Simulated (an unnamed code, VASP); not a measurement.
# CaMn4Co2O12 at 2 levels of theory: results, times and hardware

The system is a crystal of composition CaMn4Co2O12. A run at the r²SCAN level (19 atoms, 5×5×2 k mesh) took 2.2 h in VASP, with 1 MPI rank on an AMD EPYC (Zen 5).

Starting cell: 19 atoms, space group C2, edges of 5.104, 5.104 and 10.618 Å, angles of 98°, 98° and 59.3°, 12.35 Å³ per atom. Relaxation of the atoms, computed with the unnamed code. Further output: populations and field gradients. Settings: plane waves to 420 eV with PAW; a 5×5×2 k mesh; spin-polarised; PBE. Result: gap 0.87 eV, net moment 12.00 μB.

Cell: 19 atoms, space group C2, edges of 5.104, 5.104 and 10.618 Å, angles of 98°, 98° and 59.3°, 12.35 Å³ per atom. Single point with forces, stress, populations and field gradients, computed with VASP 6.6.1. Settings: plane waves to 580 eV with PAW (Ca_sv, Co, Mn_pv, O); a 5×5×2 k mesh; spin-polarised. r²SCAN took 2.2 h with 1 MPI rank on an AMD EPYC (Zen 5). Result: gap 1.44 eV, pressure −10.0 GPa, largest force 0.242 eV/Å, net moment 12.00 μB.

The time of r²SCAN includes a first step with PBE, which took 24 min.

Each step of the r²SCAN run was launched with `mpirun -np 1 vasp_std > vasp.out`.

Times are wall-clock times, each measured once on a shared host, where other jobs can slow it. The unnamed code was a development build of December 2026. Gaps are read on the k mesh, which can miss the band edges. Some runs may not have reached the lowest state. Results belong to these settings; their convergence is not shown here.
